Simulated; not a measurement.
# What PBE and CCSD(T) cost for Li5F6

Li5F6 has 11 atoms, and is taken here as neutral and with spin multiplicity 2. A run at the CCSD(T)/def2-SVP level (129 basis functions) finished in 80 s, on 4 threads of an Intel Xeon 6975P-C (Granite Rapids), building on an earlier run.

Neighbour distances: Li–F 1.67 to 1.86 Å, Li–Li 2.41 to 3.17 Å. Single points, run with an electronic-structure code. Settings: unrestricted; no search from other starts. Each run used 4 threads of an Intel Xeon 6975P-C (Granite Rapids).

| Method | Basis | Energy (hartree) | Correlation energy (hartree) | Dipole (D) | Wall time | Notes |
| --- | --- | --- | --- | --- | --- | --- |
| PBE-D4 | def2-TZVP (256 functions) | −636.81162 | – | 1.50 | 5.5 s | started from an earlier run; also forces |
| B97M-V | def2-TZVP (256 functions) | −637.38841 | – | – | 12 s | started from an earlier run |
| r²SCAN-D4 | def2-TZVP (256 functions) | −637.22610 | – | – | 7.0 s | started from an earlier run |
| HF | def2-TZVP (256 functions) | −634.67000 | – | – | 11 s | started from an earlier run |
| PBE0-D4 | def2-TZVP (256 functions) | −636.81343 | – | – | 7.0 s | started from an earlier run |
| r²SCAN0-D4 | def2-TZVP (256 functions) | −637.13182 | – | – | 9.5 s | started from an earlier run |
| PBE-QIDH | STO-3G (55 functions) | −627.16802 | – | – | 7.5 s | 6 frozen orbitals; also forces |
| MP2 | def2-TZVP (256 functions) | −636.41370 | −1.74371 | – | 10 s | 6 frozen orbitals; started from an earlier run |
| CCSD(T) | def2-SVP (129 functions) | −635.16971 | −1.24017 | – | 80 s | 6 frozen orbitals; started from an earlier run |

No ratio to PBE-D4/def2-TZVP is drawn for the higher levels, since the runs differ in settings.

The CCSD(T)/def2-SVP run was launched with `dft run in.yaml --threads 4 --pin off --events-out ev --progress --plain --max-ram 4787MiB`.

Each time is the wall time of a single run on a host shared with other jobs, which makes it rough. The program was a development build of December 2026, and later builds may differ in speed. The results hold for the settings shown, and need not be converged.
